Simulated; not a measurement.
# Be4MnAl at 2 levels of theory: results, times and hardware

The system is a crystal of composition Be4MnAl. A relaxation of cell and atoms at the r²SCAN level (6 atoms, 10×10×10 k mesh) finished in 2.2 min, on 1 thread of an Arm Neoverse V2. Every run below took under five minutes.

Starting cell: 6 atoms, space group F-43m, edges of 4.293 Å, angles of 60°, 9.33 Å³ per atom. Relaxations of cell and atoms, run with an electronic-structure code. Settings: a 10×10×10 k mesh. Each run used 1 thread of an Arm Neoverse V2.
- PBE (plane waves to 420 eV with PAW; no spin polarisation): 18 s; relaxed volume 9.16 Å³/atom, no gap
- r²SCAN (plane waves to 500 eV with PAW; spin-polarised; also populations): 2.2 min; relaxed volume 9.30 Å³/atom, no gap, net moment 2.03 μB

No ratio is drawn from the two times, since the runs differ in settings.

The r²SCAN run was launched with `dft run input.yaml --threads 1 --pin off --max-ram 2560MiB --backend cpu --events-out ev --progress --plain --runs-dir out`.

Each time is the wall time of a single run on a shared host, where other jobs can slow it. The program was a development build of December 2026, and later builds may differ in speed. With spin, its times can include a search for a lower state. Some runs may not have reached the lowest state. Results belong to these settings; their convergence is not shown here.
